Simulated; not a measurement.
# How long does PBE0 take for SnNHOF?

SnNHOF (SMILES N=[O+][Sn][F]) has 5 atoms, and is taken here with a charge of +1 and with spin multiplicity 3, which need not be its ground state. A run at the PBE0/def2-TZVPD level (182 basis functions) needed 9.6 s, on 1 thread of an Arm Neoverse V2. Every run below took under ten seconds.

Neighbour distances: Sn–F 2.04 Å, Sn–O 2.45 Å, N–O 1.22 Å, N–H 1.03 Å. Single points, run with an electronic-structure code. Settings: unrestricted. Hardware for each run: 1 thread of an Arm Neoverse V2.
- r²SCAN-D4 (def2-SVP, 73 functions; no search from other starts; core potential): 2.6 s; energy −444.16457 hartree
- HF (STO-3G, 43 functions): 3.9 s; energy −6189.22670 hartree

No cost ratio is given, since the runs differ in settings.

Another geometry was used too. Neighbour distances: Sn–F 1.92 Å, Sn–O 2.45 Å, N–O 1.20 Å, N–H 1.05 Å. Single point, computed with an electronic-structure code. Settings: def2-TZVPD (182 functions); unrestricted; core potential. PBE0 took 9.6 s on 1 thread of an Arm Neoverse V2. Result: energy −444.24888 hartree.

The PBE0/def2-TZVPD run was launched with `dft run input.yaml --threads 1 --pin off --max-ram 2610MiB --events-out events.jsonl --progress --plain --runs-dir runs`.

Each time is the wall time of a single run on a shared host, where other jobs can slow it. The times of the program are those of a development build of December 2026. Unless noted, its times include a search for a lower state from other starts. The results hold for the settings shown, and need not be converged.
